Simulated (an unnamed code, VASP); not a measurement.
How long does r²SCAN take for MgRh6P4?

The system is a crystal of composition MgRh6P4. A relaxation of cell and atoms at the r²SCAN level (11 atoms, 5×5×9 k mesh) finished in 3.3 min in the unnamed code, on 2 threads of an Arm Neoverse V2, building on an earlier run.

Starting cell: 11 atoms, space group P-6m2, edges of 7.065, 7.065 and 3.537 Å, angles of 90°, 90° and 60°, 13.90 Å³ per atom. Relaxation of cell and atoms, run with the unnamed code. Further output: DOS, populations and fields on a grid. Settings: plane waves to 500 eV with PAW; a 5×5×9 k mesh; no spin polarisation; started from an earlier run. r²SCAN took 3.3 min on 2 threads of an Arm Neoverse V2. Result: relaxed volume 13.73 Å³/atom, no gap.

Another cell: 11 atoms, space group P-6m2, edges of 7.029, 7.029 and 3.519 Å, angles of 90°, 90° and 120°, 13.69 Å³ per atom. Single point with forces, stress and field gradients, run with VASP 6.6.1. Settings: plane waves to 520 eV with PAW (Mg, P, Rh_pv); a 6×6×9 k mesh; no spin polarisation; RPBE. Result: no gap, pressure 7.7 GPa, largest force 0.213 eV/Å.

The r²SCAN run was launched with:
    dft run input.yaml --threads 2 --pin off --max-ram 3584MiB --backend cpu --events-out ev --progress --plain --runs-dir out

Times are wall-clock times, each measured once on a shared host, where other jobs can slow it. The unnamed code was a development build of December 2026, and later builds may differ in speed. Results belong to these settings; their convergence is not shown here.
